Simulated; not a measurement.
# The cost of calculations on C4H7BO2

C4H7BO2 (SMILES C=CC(=C)B(O)O) has 14 atoms, and is taken here as neutral and with spin multiplicity 1. A run at the CCSD(T)/def2-SVP level (133 basis functions) took 20 s, on 4 threads of an Arm Neoverse V1. Every run below took under a minute.

Neighbour distances include: B–O 1.36 to 1.37 Å, C–C 1.35 to 1.46 Å, B–C 1.58 Å, O–H 0.97 Å. Single points, run with an electronic-structure code. Hardware for each run: 4 threads of an Arm Neoverse V1.

| Method | Basis | Energy (hartree) | Correlation energy (hartree) | Wall time | Notes |
| --- | --- | --- | --- | --- | --- |
| MP2 | def2-TZVPP (315 functions) | −331.39018 | −1.21529 | 7.5 s | 7 frozen orbitals |
| CCSD(T) | def2-SVP (133 functions) | −330.86137 | −1.06879 | 20 s | 7 frozen orbitals |

No ratio is drawn from the two times, since the runs differ in settings.

Another geometry was used too. Neighbour distances include: B–O 1.35 to 1.36 Å, C–C 1.33 to 1.46 Å, B–C 1.59 Å, O–H 0.96 Å. Single point, computed with an electronic-structure code. Settings: def2-SVP (133 functions); no search from other starts. r²SCAN-D4 took 1.6 s on 4 threads of an Arm Neoverse V1. Result: energy −331.57622 hartree.

The CCSD(T)/def2-SVP run was launched with `dft run input.yaml --threads 4 --pin off --max-ram 7830MiB --events-out events.jsonl --progress --plain --runs-dir runs`.

Each time is the wall time of a single run on a host shared with other jobs, which makes it rough. The times of the program are those of a development build of December 2026. Unless noted, its times include a search for a lower state from other starts. The results hold for the settings shown, and need not be converged.
